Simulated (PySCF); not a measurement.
# The cost of calculations on C4H6NO2

C4H6NO2 (SMILES [H]N=CC(C)C(=O)[O-]) has 13 atoms, and is taken here with a charge of −1 and with spin multiplicity 1. A run at the B3LYP/def2-SVP level (128 basis functions) needed 6.3 s in PySCF, on 1 thread of an Arm Neoverse V1. Every run below took under a minute.

Neighbour distances include: C–O 1.22 to 1.23 Å, C–N 1.27 Å, C–C 1.45 to 1.67 Å, N–H 1.02 Å. NMR calculation with field gradients, computed with PySCF 2.14.0 (with in-house routines). Settings: pcSseg-1 (149 functions); density fitting; continuum solvent, cyclohexane. ωB97X-D took 20 s on 1 thread of an Arm Neoverse V1. Result: mean C shielding 78.7 ppm, mean H shielding 27.86 ppm, HOMO–LUMO gap 9.70 eV.

The geometry is the same as above. Single point, run with PySCF 2.14.0 (with in-house routines). Settings: def2-SVP (128 functions); density fitting; continuum solvent, cyclohexane. B3LYP took 6.3 s on 1 thread of an Arm Neoverse V1. Result: energy −361.04930 hartree, HOMO–LUMO gap 5.51 eV.

Each time is the wall time of a single run on a shared host, where other jobs can slow it. The results hold for the settings shown, and need not be converged.
